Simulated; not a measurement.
# Ta3P3: results and run times by method

Ta3P3 has 6 atoms, and is taken here with a charge of +1 and with spin multiplicity 2. A run at the PBE0-D4/def2-TZVP level (231 basis functions) took 26 s, on 4 threads of an Arm Neoverse V1.

Neighbour distances: Ta–Ta 2.48 to 2.51 Å, Ta–P 2.46 to 2.70 Å, P–P 2.23 Å. Single points, run with an electronic-structure code. Settings: def2-TZVP (231 functions); unrestricted; no search from other starts; core potential. Each one ran with 4 threads of an Arm Neoverse V1.

| Method | Energy (hartree) | Wall time | Notes |
| --- | --- | --- | --- |
| PBE-D4 | −1194.64491 | 12 s | started from an earlier run |
| r²SCAN-D4 | −1194.98599 | 27 s | started from an earlier run |
| PBE0-D4 | −1194.55623 | 26 s |  |

No ratio to PBE-D4 is drawn for r²SCAN-D4 or PBE0-D4, because of different settings or a start from an earlier run.

The PBE0-D4 run was launched with `dft run in.yaml --threads 4 --pin off --events-out ev --progress --plain --max-ram 4787MiB`.

Times are wall-clock times, each measured once on a host shared with other jobs, which makes it rough. The program was a development build of December 2026, and later builds may differ in speed. Results belong to these settings; their convergence is not shown here.
